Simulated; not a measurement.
# How long does CCSD(T) take for C6H10Si?

C6H10Si (SMILES C#CC[SiH2]CC=C) has 17 atoms, and is taken here as neutral and with spin multiplicity 1. A run at the CCSD(T)/def2-SVP level (152 basis functions) needed 93 s, on 2 threads of an Intel Xeon at 2.5 GHz (Skylake/Cascade Lake).

Neighbour distances: Si–C 1.90 to 1.91 Å, C–C 1.21 to 1.50 Å, Si–H 1.49 Å, C–H 1.07 to 1.10 Å. Single points, run with an electronic-structure code. Hardware for each run: 2 threads of an Intel Xeon at 2.5 GHz (Skylake/Cascade Lake).

| Method | Basis | Energy (hartree) | Correlation energy (hartree) | Wall time | Notes |
| --- | --- | --- | --- | --- | --- |
| MP2 | def2-TZVPP (368 functions) | −523.08030 | −1.09871 | 49 s | 11 frozen orbitals |
| CCSD(T) | def2-SVP (152 functions) | −522.63520 | −1.01312 | 93 s | 11 frozen orbitals |

No cost ratio is given, since the runs differ in settings.

Another geometry was used too. Neighbour distances: Si–C 1.91 to 1.92 Å, C–C 1.20 to 1.49 Å, Si–H 1.47 Å, C–H 1.05 to 1.09 Å. Single point, computed with an electronic-structure code. Settings: def2-SVP (152 functions); no search from other starts. r²SCAN-D4 took 6.3 s on 2 threads of an Intel Xeon at 2.5 GHz (Skylake/Cascade Lake). Result: energy −523.62075 hartree, HOMO–LUMO gap 5.73 eV.

The CCSD(T)/def2-SVP run was launched with `dft run input.yaml --threads 2 --pin off --max-ram 5220MiB --events-out events.jsonl --progress --plain --runs-dir runs`.

Times are wall-clock times, each measured once on a shared host, where other jobs can slow it. The program was a development build of December 2026, and later builds may differ in speed. Unless noted, its times include a search for a lower state from other starts. The results hold for the settings shown, and need not be converged.
